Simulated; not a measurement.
# Timings for C2H9AlOSi: r²SCAN, CCSD(T) and more

C2H9AlOSi (SMILES [AlH2][O]CC[SiH3]) has 14 atoms, and is taken here as neutral and with spin multiplicity 1. A run at the CCSD(T)/def2-SVP level (123 basis functions) needed 9.6 s, on 2 threads of an Intel Xeon Platinum 8488C (Sapphire Rapids).

Neighbour distances include: Al–O 1.72 Å, Si–C 1.89 Å, C–O 1.40 Å, C–C 1.54 Å. Single points, computed with an electronic-structure code. Each one ran with 2 threads of an Intel Xeon Platinum 8488C (Sapphire Rapids).
- PBE0 (def2-SVPD, 183 functions; also forces): 5.1 s; energy −688.10375 hartree, HOMO–LUMO gap 6.93 eV, dipole 2.33 D
- MP2 (def2-TZVPP, 303 functions; 13 frozen orbitals): 7.2 s; energy −687.59831 hartree, correlation energy −0.80022 hartree
- CCSD(T) (def2-SVP, 123 functions; 13 frozen orbitals): 9.6 s; energy −687.15793 hartree, correlation energy −0.72666 hartree

No ratio to PBE0/def2-SVPD is drawn for MP2/def2-TZVPP or CCSD(T)/def2-SVP, since the runs differ in settings.

Another geometry was used too. Neighbour distances include: Al–O 1.64 Å, Si–C 1.90 Å, C–O 1.40 Å, C–C 1.52 Å. Single point, run with an electronic-structure code. Settings: def2-SVP (123 functions); no search from other starts. r²SCAN-D4 took 1.6 s on 2 threads of an Intel Xeon Platinum 8488C (Sapphire Rapids). Result: energy −688.35787 hartree.

The CCSD(T)/def2-SVP run was launched with `dft run input.yaml --threads 2 --pin off --max-ram 4350MiB --events-out events.jsonl --progress --plain --runs-dir runs`.

Times are wall-clock times, each measured once on a shared host, where other jobs can slow it. The program was a development build of December 2026, and later builds may differ in speed. Unless noted, its times include a search for a lower state from other starts. Results belong to these settings; their convergence is not shown here.
